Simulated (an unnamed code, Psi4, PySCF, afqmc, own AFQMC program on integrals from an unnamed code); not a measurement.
# The cost of calculations on C2H8N2

C2H8N2 (SMILES CN(C)N) has 12 atoms, and is taken here as neutral and with spin multiplicity 1. A run at the CCSD(T)/def2-TZVPP level (236 basis functions) took 75 s in the unnamed code, on 4 threads of an Arm Neoverse V2.

Neighbour distances: N–N 1.45 Å, C–N 1.44 Å, N–H 1.02 Å, C–H 1.09 to 1.10 Å. Single points, computed with the unnamed code. Each one ran with 4 threads of an Arm Neoverse V2.

| Method | Basis | Energy (hartree) | Correlation energy (hartree) | HOMO–LUMO gap (eV) | Dipole (D) | Wall time | Notes |
| --- | --- | --- | --- | --- | --- | --- | --- |
| BLYP-D4 | def2-TZVPP (236 functions) | −190.48506 | – | 4.33 | – | 1.4 s |  |
| revPBE-D4 | def2-TZVPP (236 functions) | −190.52267 | – | 4.46 | – | 1.4 s |  |
| B97M-V | def2-TZVPP (236 functions) | −190.53680 | – | 5.04 | – | 5.5 s |  |
| r²SCAN-D4 | def2-TZVPP (236 functions) | −190.44272 | – | 5.44 | 0.62 | 2.9 s | also forces |
| CAM-B3LYP-D4 | def2-TZVPP (236 functions) | −190.46677 | – | 8.86 | – | 1.9 s |  |
| HSE06-D4 | def2-TZVPP (236 functions) | −190.32337 | – | 5.90 | – | 1.6 s |  |
| PBE0-D4 | def2-TZVPP (236 functions) | −190.33474 | – | 6.67 | – | 1.6 s |  |
| B2PLYP | def2-TZVPP (236 functions) | −190.38925 | – | – | – | 3.3 s | 4 frozen orbitals |
| MP2 | def2-QZVPP (468 functions) | −190.15998 | −0.84065 | – | – | 21 s | 4 frozen orbitals |
| RPA@PBE | def2-TZVPP (236 functions) | −190.56387 | −1.29444 | – | – | 3.0 s | 4 frozen orbitals |
| CCSD(T) | def2-TZVPP (236 functions) | −190.16845 | −0.85866 | – | – | 75 s | 4 frozen orbitals |

With matching settings and hardware, B2PLYP/def2-TZVPP took about 2.4 times as long as BLYP-D4/def2-TZVPP, RPA@PBE/def2-TZVPP about 2.2 times and CCSD(T)/def2-TZVPP about 56 times. No ratio to BLYP-D4/def2-TZVPP is drawn for r²SCAN-D4/def2-TZVPP or MP2/def2-QZVPP, since the runs differ in settings.

Another geometry was used too. Neighbour distances: N–N 1.44 Å, C–N 1.44 Å, N–H 1.02 Å, C–H 1.10 to 1.11 Å. Single point, computed with afqmc (an in-house AFQMC program). Settings: def2-TZVP (172 functions); 26 correlated electrons; integrals made beforehand. AFQMC/CISD (phaseless, with the CISD trial state; statistical error 0.56 millihartree) result: energy −190.14496 hartree.

Neighbour distances: N–N 1.45 Å, C–N 1.44 Å, N–H 1.02 Å, C–H 1.09 to 1.10 Å. Single points, computed with Psi4 1.11. Settings: 6-31G* (72 functions).

| Method | Energy (hartree) | Correlation energy (hartree) | HOMO–LUMO gap (eV) | Dipole (D) | Notes |
| --- | --- | --- | --- | --- | --- |
| PBE | −190.21858 | – | 5.24 | 0.68 |  |
| r²SCAN | −190.34893 | – | 6.14 | 0.67 | also forces |
| HF | −189.22553 | – | 14.99 | 0.52 | also forces |
| B3LYP | −190.47321 | – | 7.12 | 0.63 | also forces |
| B2PLYP | −190.23959 | – | – | – | 4 frozen orbitals; density fitting for correlation |
| MP2 | −189.81215 | −0.58662 | – | – | 4 frozen orbitals |
| MP3 | −189.84842 | −0.62289 | – | – | 4 frozen orbitals |
| CCSD | −189.85906 | −0.63353 | – | – | 4 frozen orbitals |

MP2 gives 93 % of the correlation energy of CCSD.

Another geometry was used too. Neighbour distances: N–N 1.47 Å, C–N 1.45 Å, N–H 1.02 Å, C–H 1.09 to 1.10 Å. Single points, computed with PySCF 2.14.0. Settings: 6-31G* (72 functions). Hardware for each run: 1 thread of an Arm Neoverse V1.

| Method | Energy (hartree) | Correlation energy (hartree) | HOMO–LUMO gap (eV) | Dipole (D) | Notes |
| --- | --- | --- | --- | --- | --- |
| PBE | −190.21785 | – | 5.11 | 0.66 |  |
| r²SCAN | −190.34804 | – | 6.01 | 0.66 |  |
| B3LYP | −190.47279 | – | 6.99 | 0.62 |  |
| B2PLYP | −190.23910 | – | – | – | 4 frozen orbitals |
| CCSD(T) | −189.87498 | −0.65002 | – | – | 4 frozen orbitals |

On like hardware and at like settings, B3LYP took about as long as PBE, B2PLYP about as long and CCSD(T) about as long.

The CCSD(T)/def2-TZVPP run was launched with `dft run in.yaml --threads 4 --pin off --events-out ev --progress --plain --max-ram 10444MiB`.

Times are wall-clock times, each measured once on a shared host, where other jobs can slow it. The times of the unnamed code are those of a development build of December 2026. Unless noted, its times include a search for a lower state from other starts. The results hold for the settings shown, and need not be converged.
